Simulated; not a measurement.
LiSiHO at 12 levels of theory: results, times and hardware

LiSiHO has 4 atoms, and is taken here as neutral and with spin multiplicity 1. A run at the CCSD(T)/aug-cc-pVDZ level (82 basis functions) needed 4.8 s, on 1 thread of an Intel Xeon at 2.7 GHz. Every run below took under ten seconds.

Neighbour distances: Si–O 1.50 Å, Li–Si 2.64 Å, Li–H 1.42 Å. Single points, computed with an electronic-structure code. Settings: aug-cc-pVDZ (82 functions). Hardware for each run: 1 thread of an Intel Xeon at 2.7 GHz.

Method      Energy (hartree)  Correlation energy (hartree)  Wall time  Notes
BLYP        −372.79885        –                             2.7 s
PBE-D3(BJ)  −372.55301        –                             1.8 s
B97M-V      −372.73342        –                             8.1 s
r²SCAN-D4   −372.72631        –                             4.2 s
HF          −371.77999        –                             0.75 s
B3LYP       −372.82966        –                             2.5 s
PBE0        −372.56998        –                             1.6 s
ωB97M-V     −372.75580        –                             6.9 s
B2PLYP      −372.60867        –                             5.1 s      6 frozen orbitals
MP2         −372.10089        −0.32089                      1.7 s      6 frozen orbitals
RPA@PBE     −372.27063        −0.52189                      4.5 s      6 frozen orbitals
CCSD(T)     −372.12837        −0.34837                      4.8 s      6 frozen orbitals

At the same numerical settings on the same kind of machine, B2PLYP took about 2.9 times as long as PBE-D3(BJ), MP2 about as long and RPA@PBE about 2.5 times. No ratio to PBE-D3(BJ) is drawn for CCSD(T), since the runs differ in settings. MP2 gives 92 % of the correlation energy of CCSD(T).

The CCSD(T) run was launched with:
    dft run molecule.yaml --threads 1 --pin off --max-ram 2610MiB --events-out events.jsonl --progress --plain --runs-dir runs

Each time is the wall time of a single run on a shared host, where other jobs can slow it. The times of the program are those of a development build of December 2026. Unless noted, its times include a search for a lower state from other starts. Results belong to these settings; their convergence is not shown here.
